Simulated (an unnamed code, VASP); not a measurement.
# What PBE and HSE06 cost for ReS

The system is a crystal of composition ReS. A run at the HSE06 level (2 atoms, 6×6×6 k mesh) needed 63 min in VASP, with 1 MPI rank on an Intel Xeon.

Cell: 2 atoms, space group F-43m, edges of 3.703 Å, angles of 60°, 17.95 Å³ per atom. Single points with populations, run with VASP 6.6.1. Settings: spin-polarised.

| Method | Basis | k mesh | Gap (eV) | Pressure (GPa) | Net moment (μB) | Wall time | Hardware |
| --- | --- | --- | --- | --- | --- | --- | --- |
| PBE | PAW (Re, S), 520 eV | 12×12×12 | none | 1.3 | 0.02 | 46 s | 1 MPI rank, AMD EPYC 9R45 (Zen 5) |
| r²SCAN | PAW (Re, S), 660 eV | 14×14×14 | none | −1.3 | 0.00 | 13 min | 1 MPI rank, Intel Xeon |
| HSE06 | PAW (Re, S), 520 eV | 6×6×6 | none | −4.6 | 0.02 | 63 min | 1 MPI rank, Intel Xeon |

No ratio to PBE is drawn for r²SCAN or HSE06, since the runs differ in hardware and settings. The times of r²SCAN and HSE06 include a first step with PBE, which took 2.2 min and 17 s.

Starting cell: 2 atoms, space group F-43m, edges of 3.557 Å, angles of 60°, 15.91 Å³ per atom. Relaxations of cell and atoms, computed with the unnamed code. Settings: an 8×8×8 k mesh; no spin polarisation. Hardware for each run: 1 thread of an Intel Xeon at 2.5 GHz (Skylake/Cascade Lake).

| Method | Basis | Relaxed volume (Å³/atom) | Gap (eV) |
| --- | --- | --- | --- |
| PBE | PAW, 420 eV | 17.97 | none |
| r²SCAN | PAW, 500 eV | 17.68 | none |

Each step of the HSE06 run was launched with `mpirun -np 1 vasp_std > vasp.out`.

Each time is the wall time of a single run on a shared host, where other jobs can slow it. The unnamed code was a development build of December 2026. Results belong to these settings; their convergence is not shown here.
